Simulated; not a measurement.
# What PBE and CCSDTQ cost for AlBH4

AlBH4 has 6 atoms, and is taken here as neutral and with spin multiplicity 1. A run at the CCSDTQ/cc-pVDZ level (52 basis functions) finished in 17 s, on one NVIDIA H100 GPU and 2 threads of an AMD EPYC 7R13 (Zen 3). Every run below took under a minute.

Neighbour distances: Al–B 2.37 Å, Al–H 1.59 Å, B–H 1.20 Å. The geometry need not be a minimum. Single points, computed with an electronic-structure code. Settings: cc-pVDZ (52 functions).

| Method | Energy (hartree) | Correlation energy (hartree) | HOMO–LUMO gap (eV) | Dipole (D) | Wall time | Hardware | Notes |
| --- | --- | --- | --- | --- | --- | --- | --- |
| PBE | −269.39093 | – | 2.35 | – | 0.54 s | 1 thread, AMD EPYC 7R13 (Zen 3) |  |
| r²SCAN | −269.53583 | – | – | 0.40 | 1.1 s | 1 thread, AMD EPYC 7R13 (Zen 3) | also forces |
| HF | −268.85764 | – | – | – | 0.43 s | 1 thread, AMD EPYC 7R13 (Zen 3) | unrestricted |
| B3LYP | −269.62294 | – | – | – | 0.64 s | 1 thread, AMD EPYC 7R13 (Zen 3) |  |
| ωB97M-V | −269.54068 | – | 8.28 | 0.32 | 2.5 s | 1 thread, AMD EPYC 7R13 (Zen 3) | also forces |
| ωB97X-V | −269.54623 | – | – | – | 2.0 s | 1 thread, AMD EPYC 7R13 (Zen 3) |  |
| B2PLYP | −269.43084 | – | – | – | 0.88 s | 1 thread, AMD EPYC 7R13 (Zen 3) | 6 frozen orbitals |
| RPA@PBE | −269.17191 | −0.32871 | – | – | 0.88 s | 1 thread, AMD EPYC 7R13 (Zen 3) | 6 frozen orbitals |
| SC-NEVPT2(2,2) | −269.00584 | – | – | – | 0.82 s | 1 thread, AMD EPYC 7R13 (Zen 3) | frozen core |
| CCSD(T) | −269.05058 | −0.19294 | – | – | 1.3 s | 1 thread, AMD EPYC 7R13 (Zen 3) | 6 frozen orbitals; also forces |
| BCCD(T) | −269.05060 | −0.19295 | – | – | 0.66 s | 1 thread, AMD EPYC 7R13 (Zen 3) | 6 frozen orbitals |
| CCSDT(Q) | −269.05163 | −0.19398 | – | – | 9.5 s | 1 thread, AMD EPYC 7R13 (Zen 3) | 6 frozen orbitals |
| CCSDTQ | −269.05166 | −0.19401 | – | – | 17 s | 1 × NVIDIA H100 + 2 threads, AMD EPYC 7R13 (Zen 3) | 6 frozen orbitals |

At the same numerical settings on the same kind of machine, ωB97M-V took about 2.2 times as long as r²SCAN, and CCSD(T) about 1.2 times. No ratio to r²SCAN is drawn for the other higher levels, since the runs differ in hardware or settings. CCSDTQ lies 1.08 millihartree below CCSD(T).

The CCSDTQ run was launched with `dft run in.yaml --threads 2 --pin off --events-out ev --progress --plain --max-ram 24576MiB --backend cuda --devices 0, --max-vram 18GiB`.

Times are wall-clock times, each measured once on a shared host, where other jobs can slow it. Other jobs may have used the GPU too. The times of the program are those of a development build of December 2026. Unless noted, its times include a search for a lower state from other starts. Results belong to these settings; their convergence is not shown here.
